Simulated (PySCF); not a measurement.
# CH3ClF2Si: results and run times by method

The system is CH3ClF2Si in a periodic box. A run at the G₀W₀@PBE0 level (8 atoms, 1×1×1 k mesh) needed 83 s in PySCF, on 2 threads of an Intel Xeon at 2.5 GHz (Skylake/Cascade Lake), building on an earlier run.

Cell: 8 atoms, edges of 13.000 Å, angles of 90°. Single points, run with PySCF 2.14.0. Settings: Gaussian basis 6-31g* (all-electron); a 1×1×1 k mesh; no spin polarisation; integrals read from an earlier run. Hardware for each run: 2 threads of an Intel Xeon at 2.5 GHz (Skylake/Cascade Lake).

| Method | Gap (eV) | Correlation energy (eV/atom) | Wall time | Notes |
| --- | --- | --- | --- | --- |
| RPA@PBE | – | −3.522 | 2.0 min | 13 frozen bands; time includes a second solve with a finite-size correction |
| G₀W₀@PBE0 | 15.44 | – | 83 s | 13 frozen bands |

No cost ratio is given, because of a start from an earlier run. The 15.44 eV of G₀W₀@PBE0 is a quasiparticle gap; its starting point has 10.99 eV.

The G₀W₀@PBE0 run was launched with `OMP_NUM_THREADS=2 python -u run.py > log`.

Times are wall-clock times, each measured once on a shared host, where other jobs can slow it. Gaps lie between the cell's highest filled and lowest empty level on the k mesh. Results belong to these settings; their convergence is not shown here.
